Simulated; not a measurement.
# What r²SCAN and CCSD(T) cost for C3H4ClNSSi

C3H4ClNSSi (SMILES [SiH3]c1scnc1Cl) has 11 atoms, and is taken here as neutral and with spin multiplicity 1. A run at the CCSD(T)/def2-SVP level (130 basis functions) needed 9.3 s, on 2 threads of an Intel Xeon 6975P-C (Granite Rapids). Every run below took under a minute.

Neighbour distances include: C–Cl 1.73 Å, C–S 1.74 to 1.75 Å, Si–C 1.88 Å, C–N 1.31 to 1.36 Å. Single points, computed with an electronic-structure code. Each run used 2 threads of an Intel Xeon 6975P-C (Granite Rapids).
- PBE0 (def2-SVPD, 190 functions; also forces): 5.1 s; energy −1318.27460 hartree, HOMO–LUMO gap 5.70 eV, dipole 2.28 D
- MP2 (def2-TZVPP, 306 functions; 19 frozen orbitals): 11 s; energy −1317.57718 hartree, correlation energy −1.16017 hartree
- CCSD(T) (def2-SVP, 130 functions; 19 frozen orbitals): 9.3 s; energy −1316.83089 hartree, correlation energy −1.00878 hartree

No ratio to PBE0/def2-SVPD is drawn for MP2/def2-TZVPP or CCSD(T)/def2-SVP, since the runs differ in settings.

Another geometry was used too. Neighbour distances include: C–Cl 1.70 Å, C–S 1.73 Å, Si–C 1.88 Å, C–N 1.28 to 1.35 Å. Single point, run with an electronic-structure code. Settings: def2-SVP (130 functions); no search from other starts. r²SCAN-D4 took 2.6 s on 2 threads of an Intel Xeon 6975P-C (Granite Rapids). Result: energy −1318.68639 hartree, HOMO–LUMO gap 4.28 eV.

The CCSD(T)/def2-SVP run was launched with `dft run input.yaml --threads 2 --pin off --max-ram 5220MiB --events-out events.jsonl --progress --plain --runs-dir runs`.

Each time is the wall time of a single run on a shared host, where other jobs can slow it. The program was a development build of December 2026, and later builds may differ in speed. Unless noted, its times include a search for a lower state from other starts. The results hold for the settings shown, and need not be converged.
